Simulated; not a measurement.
# What LC-ωPBE and HSE06 cost for CH7GaOSi

CH7GaOSi has 11 atoms, and is taken here with a charge of +1 and with spin multiplicity 2. A run at the HSE06/cc-pVTZ level (235 basis functions) finished in 19 s, on 4 threads of an Arm Neoverse V1. Every run below took under a minute.

Neighbour distances include: Ga–O 1.78 Å, Si–O 1.63 Å, Si–C 1.87 Å, Ga–H 1.56 Å. Single point with forces, computed with an electronic-structure code. Settings: cc-pVTZ (235 functions); unrestricted; density fitting; scalar-relativistic. HSE06 took 19 s on 4 threads of an Arm Neoverse V1. Result: energy −2346.80081 hartree.

Another geometry was used too. Neighbour distances include: Ga–O 1.64 Å, Si–O 1.50 Å, Si–C 1.72 Å, Ga–H 1.43 to 1.44 Å. The geometry need not be a minimum. Single point with forces, run with an electronic-structure code. Settings: def2-TZVP (189 functions); unrestricted. LC-ωPBE took 31 s on 4 threads of an Arm Neoverse V1. Result: energy −2331.13987 hartree.

The HSE06/cc-pVTZ run was launched with `dft run in.yaml --threads 4 --pin off --events-out ev --progress --plain --max-ram 10444MiB`.

Times are wall-clock times, each measured once on a shared host, where other jobs can slow it. The times of the program are those of a development build of December 2026. Unless noted, its times include a search for a lower state from other starts. Results belong to these settings; their convergence is not shown here.
